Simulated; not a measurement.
# Timings for GeSiNH5O: r²SCAN and PBE0

GeSiNH5O (SMILES [NH2][Ge-]=[O+][SiH3]) has 9 atoms, and is taken here as neutral and with spin multiplicity 3, which need not be its ground state. A run at the PBE0/def2-TZVPD level (219 basis functions) needed 14 s, on 2 threads of an Arm Neoverse V2. Every run below took under a minute.

Neighbour distances include: Ge–O 1.83 Å, Ge–N 1.84 Å, Si–O 1.67 Å, Si–H 1.50 to 1.51 Å. Single point, run with an electronic-structure code. Settings: def2-TZVPD (219 functions); unrestricted. PBE0 took 14 s on 2 threads of an Arm Neoverse V2. Result: energy −2498.96139 hartree.

Another geometry was used too. Neighbour distances include: Ge–O 1.78 Å, Ge–N 1.82 Å, Si–O 1.61 Å, Si–H 1.46 to 1.47 Å. Single point, computed with an electronic-structure code. Settings: def2-SVP (103 functions); unrestricted; no search from other starts. r²SCAN-D4 took 3.9 s on 2 threads of an Arm Neoverse V2. Result: energy −2498.86034 hartree.

The PBE0/def2-TZVPD run was launched with `dft run input.yaml --threads 2 --pin off --max-ram 4350MiB --events-out events.jsonl --progress --plain --runs-dir runs`.

Each time is the wall time of a single run on a shared host, where other jobs can slow it. The program was a development build of December 2026, and later builds may differ in speed. Unless noted, its times include a search for a lower state from other starts. Results belong to these settings; their convergence is not shown here.
